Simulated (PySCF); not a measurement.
# What BLYP and PBE0 cost for C4H3O3S

C4H3O3S (SMILES C=C1C=C1S(=O)(=O)[O-]) has 11 atoms, and is taken here with a charge of −1 and with spin multiplicity 1. An NMR calculation at the PBE0/pcSseg-1 level (158 basis functions) needed 20 s in PySCF, on 1 thread of an Arm Neoverse V2. Every run below took under a minute.

Neighbour distances: S–O 1.45 to 1.46 Å, C–S 1.81 Å, C–C 1.31 to 1.46 Å, C–H 1.06 to 1.08 Å. NMR calculations with field gradients, computed with PySCF 2.14.0 (with in-house routines). Settings: pcSseg-1 (158 functions); density fitting. Each run used 1 thread of an Arm Neoverse V2.
- BLYP (also a triplet excitation): 23 s; mean C shielding 59.8 ppm, mean H shielding 27.53 ppm, HOMO–LUMO gap 3.24 eV
- PBE0: 20 s; mean C shielding 66.4 ppm, mean H shielding 27.23 ppm, HOMO–LUMO gap 5.69 eV

No cost ratio is given, since the runs differ in settings.

Each time is the wall time of a single run on a shared host, where other jobs can slow it. Results belong to these settings; their convergence is not shown here.
